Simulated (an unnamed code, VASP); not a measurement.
# What PBE and HSE06 cost for Zr31InO63

The system is a supercell of composition Zr31InO63 with a charge of +1 per cell. A run at the HSE06 level (95 atoms, 1×1×1 k mesh) needed 3.6 min in the unnamed code, on 8 threads of an Arm Neoverse V1.

Cell: 95 atoms, edges of 10.379, 10.483 and 10.758 Å, angles of 90°, 99.7° and 90°, 12.15 Å³ per atom. Single points with forces, run with the unnamed code. Settings: no spin polarisation. Hardware for each run: 8 threads of an Arm Neoverse V1.

| Method | Basis | k mesh | Gap (eV) | Largest force (eV/Å) | Wall time |
| --- | --- | --- | --- | --- | --- |
| PBE | PAW (an earlier set), 420 eV | 1×1×1 shifted | 3.40 | 0.027 | 29 s |
| r²SCAN | PAW (an earlier set), 500 eV | 1×1×1 | 3.64 | 0.163 | 19 s |
| HSE06 | PAW (an earlier set), 420 eV | 1×1×1 | 4.66 | 0.402 | 3.6 min |

No ratio to PBE is drawn for r²SCAN or HSE06, since the runs differ in settings.

Another structure of this composition: 95 atoms, edges of 10.241, 10.241 and 10.568 Å, angles of 90°, 11.67 Å³ per atom. Single point with forces and stress, computed with VASP 6.6.1. Settings: plane waves to 580 eV with PAW (In_d, O, Zr_sv); a 1×1×1 k mesh; no spin polarisation; r²SCAN. Result: largest force 0.159 eV/Å.

The HSE06 run was launched with `dft run input.yaml --threads 8 --pin off --max-ram 19783MiB --backend cpu --events-out ev --progress --plain --runs-dir out`.

Times are wall-clock times, each measured once on a host shared with other jobs, which makes it rough. The unnamed code was a development build of December 2026, and later builds may differ in speed. Gaps lie between the cell's highest filled and lowest empty level on the k mesh. Results belong to these settings; their convergence is not shown here.
